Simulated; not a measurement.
# Timings for CH5ClSn: PBE and B3LYP

CH5ClSn has 8 atoms, and is taken here as neutral and with spin multiplicity 1. A geometry optimisation at the B3LYP/def2-SVP level (83 basis functions) finished in 46 s, on 2 threads of an Arm Neoverse N1. Every run below took under a minute.

Neighbour distances at the start: Sn–C 2.22 Å, Sn–H 1.79 Å, Cl–H 1.34 Å, C–H 1.10 Å. No bond of normal length joins CH4Sn and HCl, which come within 2.94 Å. Geometry optimisation, computed with an electronic-structure code. Settings: def2-SVP (83 functions); core potential. B3LYP took 46 s on 2 threads of an Arm Neoverse N1. Result: energy −715.49966 hartree, dipole 2.44 D.

Neighbour distances at the start: Sn–C 2.22 Å, Sn–H 1.80 Å, Cl–H 1.34 Å, C–H 1.11 Å. No bond of normal length joins CH4Sn and HCl, which come within 2.94 Å. Geometry optimisation, computed with an electronic-structure code. Settings: def2-SVP (83 functions); core potential. PBE took 47 s on 1 thread of an Arm Neoverse V2. Result: energy −715.14825 hartree, dipole 2.62 D.

The B3LYP run was launched with `dft run input.yaml --threads 2 --pin off --max-ram 3072MiB --backend cpu --events-out ev --progress --plain --runs-dir out`.

Times are wall-clock times, each measured once on a host shared with other jobs, which makes it rough. The times of the program are those of a development build of December 2026. Unless noted, its times include a search for a lower state from other starts. The results hold for the settings shown, and need not be converged.
